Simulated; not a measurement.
# The cost of calculations on C5H9O2P

C5H9O2P (SMILES COC1=C[PH](=O)CC1) has 17 atoms, and is taken here as neutral and with spin multiplicity 1. A run at the r²SCAN-D4/def2-SVP level (161 basis functions) needed 3.6 s, on 2 threads of an Intel Xeon at 2.7 GHz. Every run below took under ten seconds.

Neighbour distances include: P–O 1.46 Å, C–P 1.79 to 1.84 Å, C–O 1.34 to 1.41 Å, C–C 1.34 to 1.53 Å. Single points, run with an electronic-structure code. Each run used 2 threads of an Intel Xeon at 2.7 GHz.

| Method | Basis | Energy (hartree) | Wall time | Notes |
| --- | --- | --- | --- | --- |
| r²SCAN-D4 | def2-SVP (161 functions) | −687.15777 | 3.6 s | no search from other starts |
| HF | STO-3G (53 functions) | −676.73764 | 0.69 s |  |

No cost ratio is given, since the runs differ in settings.

The r²SCAN-D4/def2-SVP run was launched with `dft run input.yaml --threads 2 --pin off --max-ram 5220MiB --events-out events.jsonl --progress --plain --runs-dir runs`.

Each time is the wall time of a single run on a host shared with other jobs, which makes it rough. The program was a development build of December 2026, and later builds may differ in speed. Unless noted, its times include a search for a lower state from other starts. Results belong to these settings; their convergence is not shown here.
